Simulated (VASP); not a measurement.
# Yb2Ge: results and run times by method

The system is a crystal of composition Yb2Ge. A run at the r²SCAN level (3 atoms, 6×6×3 k mesh) finished in 7.9 min in VASP, with 1 MPI rank on an Intel Xeon. Every run below took under ten minutes.

Cell: 3 atoms, space group P-3m1, edges of 4.120, 4.120 and 6.728 Å, angles of 90°, 90° and 120°, 32.96 Å³ per atom. Single points with forces and stress, run with VASP 6.6.1. Settings: plane waves to 520 eV with PAW (Ge_d, Yb); a 6×6×3 k mesh; no spin polarisation. Hardware for each run: 1 MPI rank on an Intel Xeon.
- PBE: 1.9 min; no gap, pressure 0.2 GPa, largest force 0.114 eV/Å
- r²SCAN: 7.9 min; no gap, pressure −1.2 GPa, largest force 0.145 eV/Å

With matching settings and hardware, r²SCAN took about 4.1 times as long as PBE. The time of r²SCAN includes a first step with PBE, which took 94 s.

Each step of the r²SCAN run was launched with `mpirun -np 1 vasp_std > vasp.out`.

Times are wall-clock times, each measured once on a host shared with other jobs, which makes it rough. The results hold for the settings shown, and need not be converged.
